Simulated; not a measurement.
# Timings for AlH2SO2: PBE, CCSD(T) and more

AlH2SO2 (SMILES [O-][Al]([OH])[SH]) has 6 atoms, and is taken here with a charge of −1 and with spin multiplicity 1. A run at the CCSD(T)/def2-TZVPPD level (213 basis functions) needed 84 s, on 2 threads of an Arm Neoverse V2.

Neighbour distances: Al–S 2.28 Å, Al–O 1.63 to 1.74 Å, S–H 1.34 Å, O–H 0.96 Å. Single points, computed with an electronic-structure code. Settings: def2-TZVPPD (213 functions). Each run used 2 threads of an Arm Neoverse V2.
- PBE-D4: 2.6 s; energy −792.09342 hartree
- r²SCAN-D4: 5.0 s; energy −792.42716 hartree
- B3LYP-D4: 3.3 s; energy −792.60200 hartree
- PBE0-D4: 3.2 s; energy −792.13591 hartree, HOMO–LUMO gap 4.44 eV
- ωB97M-V: 9.5 s; energy −792.47334 hartree
- CCSD(T) (12 frozen orbitals): 84 s; energy −791.39525 hartree, correlation energy −0.81250 hartree

At the same numerical settings on the same kind of machine, r²SCAN-D4 took about 1.9 times as long as PBE-D4, ωB97M-V about 3.7 times and CCSD(T) about 32 times.

The CCSD(T) run was launched with `dft run in.yaml --threads 2 --pin off --events-out ev --progress --plain --max-ram 4352MiB`.

Times are wall-clock times, each measured once on a shared host, where other jobs can slow it. The times of the program are those of a development build of December 2026. Unless noted, its times include a search for a lower state from other starts. The results hold for the settings shown, and need not be converged.
